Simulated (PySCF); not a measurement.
How long does B3LYP take for C2H2O2Pt?

C2H2O2Pt has 7 atoms, and is taken here as neutral and with spin multiplicity 1. A run at the B3LYP level (98 basis functions) finished in 3.9 s in PySCF, on 2 threads of an Arm Neoverse V1, building on an earlier run. Every run below took under ten seconds.

Neighbour distances: Pt–C 1.97 Å, C–O 1.15 Å, Pt–H 1.62 Å. Single points with forces, run with PySCF 2.14.0. Settings: Pt def2-SVP with ECP60, H def2-SVP, C def2-SVP, O def2-SVP (98 functions); density fitting; started from an earlier run. Each one ran with 2 threads of an Arm Neoverse V1.

Method     Energy (hartree)  HOMO–LUMO gap (eV)  Dipole (D)  Wall time
TPSS       −347.10360        3.69                1.63        6.3 s
B3LYP      −347.11308        5.16                1.73        3.9 s
CAM-B3LYP  −346.92398        7.92                1.93        5.1 s
TPSSh      −347.05115        4.51                1.69        6.0 s

No ratio to TPSS is drawn for B3LYP, CAM-B3LYP or TPSSh, because of a start from an earlier run.

The B3LYP run was launched with:
    OMP_NUM_THREADS=2 python run.py

Each time is the wall time of a single run on a shared host, where other jobs can slow it. Results belong to these settings; their convergence is not shown here.
